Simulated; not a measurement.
# How long does r²SCAN take for MgCu14?

The system is a supercell of composition MgCu14. A run at the r²SCAN level (15 atoms, 4×4×4 k mesh) took 36 s, on 8 threads of an Intel Xeon 6975P-C (Granite Rapids).

Cell: 15 atoms, edges of 6.288 Å, angles of 109.5°, 12.76 Å³ per atom. Single points with forces, run with an electronic-structure code. Settings: a 4×4×4 k mesh; no spin polarisation. Hardware for each run: 8 threads of an Intel Xeon 6975P-C (Granite Rapids).

| Method | Basis | Gap (eV) | Largest force (eV/Å) | Wall time |
| --- | --- | --- | --- | --- |
| LDA | PAW (an earlier set), 420 eV | none | 0.195 | 14 s |
| PBEsol | PAW (an earlier set), 420 eV | none | 0.140 | 13 s |
| r²SCAN | PAW (an earlier set), 500 eV | none | 0.107 | 36 s |

No ratio to LDA is drawn for r²SCAN, since the runs differ in settings.

The r²SCAN run was launched with `dft run input.yaml --threads 8 --pin off --max-ram 18841MiB --backend cpu --events-out ev --progress --plain --runs-dir out`.

Each time is the wall time of a single run on a host shared with other jobs, which makes it rough. The program was a development build of December 2026, and later builds may differ in speed. The results hold for the settings shown, and need not be converged.
